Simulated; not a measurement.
# The cost of calculations on Mo17S37

The system is a supercell of composition Mo17S37 with a charge of +1 per cell. A run at the HSE06 level (54 atoms, 1×1×1 shifted k mesh) finished in 96 s, on one NVIDIA H100 GPU and 2 threads of an AMD EPYC 7R13 (Zen 3), building on an earlier run.

Cell: 54 atoms, edges of 9.367, 9.367 and 12.083 Å, angles of 90°, 90° and 120°, 17.00 Å³ per atom. Single points with forces, run with an electronic-structure code. Settings: a 1×1×1 shifted k mesh; spin-polarised; total moment held. Hardware for each run: one NVIDIA H100 GPU and 2 threads of an AMD EPYC 7R13 (Zen 3).
- PBE (plane waves to 550 eV with PAW (an earlier set)): 13 s; gap 0.12 eV, largest force 0.027 eV/Å, net moment 1.00 μB
- r²SCAN (plane waves to 500 eV with PAW (an earlier set)): 25 s; gap 0.19 eV, largest force 0.256 eV/Å, net moment 1.00 μB
- HSE06 (plane waves to 420 eV with PAW (an earlier set); started from an earlier run; also populations, field gradients and analysis of states): 96 s; largest force 0.728 eV/Å

No ratio to PBE is drawn for r²SCAN or HSE06, since the runs differ in settings. At one k point in this cell, the results of HSE06 may be off.

Each time is the wall time of a single run on a shared host, where other jobs can slow it. Other jobs may have used the GPU too. The times of the program are those of a development build of December 2026. With spin, its times can include a search for a lower state. Gaps lie between the cell's highest filled and lowest empty level on the k mesh. The 1×1×1 mesh is coarse, and a denser one would cost more. Results belong to these settings; their convergence is not shown here.
